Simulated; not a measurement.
# The cost of calculations on C3H2Al

C3H2Al (SMILES [CH-]=C=[CH][Al]) has 6 atoms, and is taken here with a charge of −1 and with spin multiplicity 1. A run at the r²SCAN-D4/def2-SVPD level (100 basis functions) needed 2.9 s, on 1 thread of an Arm Neoverse V1.

Neighbour distances: Al–C 1.90 Å, C–C 1.22 to 1.39 Å, C–H 1.06 to 1.12 Å. Single points, computed with an electronic-structure code. Each run used 1 thread of an Arm Neoverse V1.

| Method | Basis | Energy (hartree) | Wall time | Notes |
| --- | --- | --- | --- | --- |
| r²SCAN-D4 | def2-SVPD (100 functions) | −357.60665 | 2.9 s | no search from other starts |
| HF | STO-3G (26 functions) | −351.99910 | 0.12 s |  |

No cost ratio is given, since the runs differ in settings.

The r²SCAN-D4/def2-SVPD run was launched with `dft run input.yaml --threads 1 --pin off --max-ram 2610MiB --events-out events.jsonl --progress --plain --runs-dir runs`.

Each time is the wall time of a single run on a host shared with other jobs, which makes it rough. The times of the program are those of a development build of December 2026. Unless noted, its times include a search for a lower state from other starts. Results belong to these settings; their convergence is not shown here.
